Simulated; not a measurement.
BNH5OCl at 2 levels of theory: results, times and hardware

BNH5OCl has 9 atoms, and is taken here as neutral and with spin multiplicity 1. A geometry optimisation at the PBE0-D4/6-31G* level (74 basis functions) finished in 81 s, on 1 thread of an Arm Neoverse V1. Every run below took under five minutes.

Neighbour distances at the start include: B–O 1.37 Å, B–N 1.40 Å, Cl–H 1.33 Å, O–H 0.96 Å. No bond of normal length joins BNH4O and HCl, which come within 1.86 Å. Geometry optimisation, run with an electronic-structure code. Settings: 6-31G* (74 functions). PBE0-D4 took 81 s on 1 thread of an Arm Neoverse V1. Result: energy −617.76750 hartree, dipole 5.93 D.

Neighbour distances at the start include: B–O 1.38 Å, B–N 1.41 Å, Cl–H 1.34 Å, O–H 0.97 Å. No bond of normal length joins BNH4O and HCl, which come within 1.86 Å. Geometry optimisation, run with an electronic-structure code. Settings: 6-31G* (74 functions). PBE-D4 took 41 s on 1 thread of an Arm Neoverse V1. Result: energy −617.71890 hartree, dipole 4.27 D.

The PBE0-D4 run was launched with:
    dft run input.yaml --threads 1 --pin off --max-ram 2048MiB --backend cpu --events-out ev --progress --plain --runs-dir out

Each time is the wall time of a single run on a shared host, where other jobs can slow it. The times of the program are those of a development build of December 2026. Unless noted, its times include a search for a lower state from other starts. Results belong to these settings; their convergence is not shown here.
